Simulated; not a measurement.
How long does PBE0 take for C2H9NSi2?

C2H9NSi2 has 14 atoms, and is taken here as neutral and with spin multiplicity 3, which need not be its ground state. A run at the PBE0/def2-SVPD level (180 basis functions) took 24 s, on 2 threads of an Intel Xeon at 2.7 GHz. Every run below took under a minute.

Neighbour distances include: Si–Si 2.62 Å, Si–N 1.76 Å, Si–C 1.92 Å, C–C 1.53 Å. Single point, run with an electronic-structure code. Settings: def2-SVPD (180 functions); unrestricted. PBE0 took 24 s on 2 threads of an Intel Xeon at 2.7 GHz. Result: energy −714.53150 hartree.

Another geometry was used too. Neighbour distances include: Si–Si 2.70 Å, Si–N 1.74 Å, Si–C 1.92 Å, C–C 1.52 Å. Single point, computed with an electronic-structure code. Settings: def2-SVP (123 functions); unrestricted; no search from other starts. r²SCAN-D4 took 6.0 s on 2 threads of an Intel Xeon at 2.7 GHz. Result: energy −714.79368 hartree.

The PBE0/def2-SVPD run was launched with:
    dft run input.yaml --threads 2 --pin off --max-ram 4350MiB --events-out events.jsonl --progress --plain --runs-dir runs

Each time is the wall time of a single run on a shared host, where other jobs can slow it. The times of the program are those of a development build of December 2026. Unless noted, its times include a search for a lower state from other starts. Results belong to these settings; their convergence is not shown here.
